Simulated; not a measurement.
# H2Se3 at 3 levels of theory: results, times and hardware

H2Se3 has 5 atoms, and is taken here with a charge of +1 and with spin multiplicity 2. A run at the PBE0-D4/def2-TZVP level (156 basis functions) took 8.0 s, on 4 threads of an Arm Neoverse V1, building on an earlier run. Every run below took under a minute.

Neighbour distances: Se–Se 2.33 Å, Se–H 1.48 Å. Single points, computed with an electronic-structure code. Settings: def2-TZVP (156 functions); unrestricted; no search from other starts; started from an earlier run. Hardware for each run: 4 threads of an Arm Neoverse V1.

| Method | Energy (hartree) | Wall time |
| --- | --- | --- |
| PBE-D4 | −7204.50295 | 3.5 s |
| r²SCAN-D4 | −7205.53479 | 13 s |
| PBE0-D4 | −7204.71703 | 8.0 s |

No ratio to PBE-D4 is drawn for r²SCAN-D4 or PBE0-D4, because of a start from an earlier run.

The PBE0-D4 run was launched with `dft run in.yaml --threads 4 --pin off --events-out ev --progress --plain --max-ram 3916MiB`.

Each time is the wall time of a single run on a host shared with other jobs, which makes it rough. The times of the program are those of a development build of December 2026. The results hold for the settings shown, and need not be converged.
